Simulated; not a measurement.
# What PBE and PBE0 cost for C2H10Al2

C2H10Al2 has 14 atoms, and is taken here as neutral and with spin multiplicity 3, which need not be its ground state. A run at the PBE0-D4/def2-TZVP level (196 basis functions) needed 24 s, on 4 threads of an Intel Xeon at 2.5 GHz. Every run below took under a minute.

Neighbour distances: Al–Al 2.60 Å, Al–C 2.15 Å, Al–H 1.60 Å, C–H 1.11 to 1.12 Å. Single points, run with an electronic-structure code. Settings: def2-TZVP (196 functions); unrestricted; no search from other starts. Each run used 4 threads of an Intel Xeon at 2.5 GHz.
- PBE-D4 (started from an earlier run): 8.5 s; energy −566.50428 hartree
- r²SCAN-D4 (started from an earlier run): 32 s; energy −566.78309 hartree
- PBE0-D4: 24 s; energy −566.54845 hartree

No ratio to PBE-D4 is drawn for r²SCAN-D4 or PBE0-D4, because of different settings or a start from an earlier run.

The PBE0-D4 run was launched with `dft run in.yaml --threads 4 --pin off --events-out ev --progress --plain --max-ram 3916MiB`.

Each time is the wall time of a single run on a shared host, where other jobs can slow it. The program was a development build of December 2026, and later builds may differ in speed. The results hold for the settings shown, and need not be converged.
